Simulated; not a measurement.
# How long does CCSD(T) take for LiSbHOCl?

LiSbHOCl has 5 atoms, and is taken here as neutral and with spin multiplicity 1. A run at the CCSD(T)/def2-TZVPP level (156 basis functions) took 89 s, on 2 threads of an Intel Xeon at 2.5 GHz (Skylake/Cascade Lake). Every run below took under five minutes.

Neighbour distances include: Sb–Cl 2.57 Å, Sb–O 1.88 Å, Li–Sb 2.82 Å, Li–Cl 2.35 Å. Single points, computed with an electronic-structure code. Settings: core potential. Each one ran with 2 threads of an Intel Xeon at 2.5 GHz (Skylake/Cascade Lake).

| Method | Basis | Energy (hartree) | Correlation energy (hartree) | HOMO–LUMO gap (eV) | Dipole (D) | Wall time | Notes |
| --- | --- | --- | --- | --- | --- | --- | --- |
| PBE0 | def2-TZVPD (168 functions) | −783.70705 | – | 4.96 | 1.67 | 11 s | also forces |
| CCSD(T) | def2-TZVPP (156 functions) | −782.66038 | −0.86441 | – | – | 89 s | 10 frozen orbitals |

No ratio is drawn from the two times, since the runs differ in settings.

Another geometry was used too. Neighbour distances include: Sb–Cl 2.47 Å, Sb–O 1.81 Å, Li–Sb 2.79 Å, Li–Cl 2.27 Å. Single point, computed with an electronic-structure code. Settings: def2-SVP (72 functions); no search from other starts; core potential. r²SCAN-D4 took 7.9 s on 2 threads of an Intel Xeon at 2.5 GHz (Skylake/Cascade Lake). Result: energy −783.69483 hartree.

A busy host probably lengthened the run of r²SCAN-D4.

The CCSD(T)/def2-TZVPP run was launched with `dft run input.yaml --threads 2 --pin off --max-ram 4350MiB --events-out events.jsonl --progress --plain --runs-dir runs`.

Times are wall-clock times, each measured once on a shared host, where other jobs can slow it. The program was a development build of December 2026, and later builds may differ in speed. Unless noted, its times include a search for a lower state from other starts. Results belong to these settings; their convergence is not shown here.
